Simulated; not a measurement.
# The cost of calculations on HfZn35O36

The system is a supercell of composition HfZn35O36 with a charge of +2 per cell. A run at the HSE06 level (72 atoms, 1×1×1 k mesh) needed 45 s, on 8 threads of an AMD EPYC 9R45 (Zen 5), building on an earlier run. Every run below took under a minute.

Cell: 72 atoms, edges of 9.840, 9.840 and 10.588 Å, angles of 90°, 90° and 120°, 12.33 Å³ per atom. Single points with forces, computed with an electronic-structure code. Settings: no spin polarisation. Each one ran with 8 threads of an AMD EPYC 9R45 (Zen 5).
- PBE (plane waves to 420 eV with PAW (an earlier set); 2×2×2 shifted mesh; started from an earlier run; also populations and analysis of states): 22 s; gap 1.61 eV, largest force 0.144 eV/Å
- r²SCAN (plane waves to 500 eV with PAW (an earlier set); 2×2×2 shifted mesh): 37 s; gap 1.98 eV, largest force 0.048 eV/Å
- HSE06 (plane waves to 420 eV with PAW (an earlier set); 1×1×1 mesh; started from an earlier run; also populations and analysis of states): 45 s; gap 2.45 eV, largest force 0.239 eV/Å

No ratio to PBE is drawn for r²SCAN or HSE06, since the runs differ in settings.

The HSE06 run was launched with `dft run input.yaml --threads 8 --pin off --max-ram 19783MiB --backend cpu --events-out ev --progress --plain --runs-dir out`.

Each time is the wall time of a single run on a host shared with other jobs, which makes it rough. The times of the program are those of a development build of December 2026. Gaps lie between the cell's highest filled and lowest empty level on the k mesh. The 1×1×1 mesh is coarse, and a denser one would cost more. The results hold for the settings shown, and need not be converged.
